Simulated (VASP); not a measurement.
# IrN at 2 levels of theory: results, times and hardware

The system is IrN in a periodic box. A run at the PBE0 level (2 atoms, 1×1×1 k mesh) finished in 9.5 min in VASP, with 4 MPI ranks on an Intel Xeon Platinum 8375C (Ice Lake). Every run below took under ten minutes.

Cell: 2 atoms, edges of 12.000, 12.000 and 13.000 Å, angles of 90°. Single points with forces and stress, computed with VASP 6.6.1. Settings: a 1×1×1 k mesh; no spin polarisation.
- PBE (plane waves to 700 eV with PAW (Ir_sv_GW, N_h_GW)): 88 s with 4 MPI ranks on an AMD EPYC 9R14 (Zen 4); gap 1.37 eV, largest force 0.751 eV/Å
- PBE0 (plane waves to 1100 eV with PAW (Ir_sv_GW, N_h_GW)): 9.5 min with 4 MPI ranks on an Intel Xeon Platinum 8375C (Ice Lake); gap 3.41 eV, largest force 2.316 eV/Å

No ratio is drawn from the two times, since the runs differ in hardware and settings. The forces show that the atoms are well away from equilibrium. The time of PBE0 includes a first step with PBE, which took 3.3 min.

Each step of the PBE0 run was launched with `mpirun -np 4 vasp_gam > vasp.out`.

Times are wall-clock times, each measured once on a host shared with other jobs, which makes it rough. Gaps lie between the cell's highest filled and lowest empty level on the k mesh. Results belong to these settings; their convergence is not shown here.
